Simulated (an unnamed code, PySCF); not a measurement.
# Timings for C4H10P2S: r²SCAN and more

C4H10P2S (SMILES CC=C[PH](=S)CP) has 17 atoms, and is taken here as neutral and with spin multiplicity 1.

Neighbour distances include: P–S 1.93 Å, C–P 1.81 to 1.86 Å, C–C 1.33 to 1.49 Å, P–H 1.39 to 1.40 Å. Single points, computed with the unnamed code. Each run used 4 threads of an Arm Neoverse V1.

| Method | Basis | Energy (hartree) | Wall time | Notes |
| --- | --- | --- | --- | --- |
| r²SCAN-D4 | def2-SVP (160 functions) | −1238.70254 | 2.9 s | no search from other starts |
| HF | STO-3G (57 functions) | −1222.34687 | 0.28 s |  |

No ratio is drawn from the two times, since the runs differ in settings.

Another geometry was used too. Neighbour distances include: P–S 1.93 Å, C–P 1.81 to 1.87 Å, C–C 1.33 to 1.48 Å, P–H 1.39 to 1.40 Å. NMR calculation with field gradients, computed with PySCF 2.14.0 (with in-house routines). Settings: pcSseg-1 (190 functions); density fitting; PBE0. Result: mean C shielding 104.6 ppm, mean H shielding 28.02 ppm, HOMO–LUMO gap 5.63 eV.

The r²SCAN-D4/def2-SVP run was launched with `dft run input.yaml --threads 4 --pin off --max-ram 7830MiB --events-out events.jsonl --progress --plain --runs-dir runs`.

Each time is the wall time of a single run on a shared host, where other jobs can slow it. The unnamed code was a development build of December 2026, and later builds may differ in speed. Unless noted, its times include a search for a lower state from other starts. Results belong to these settings; their convergence is not shown here.
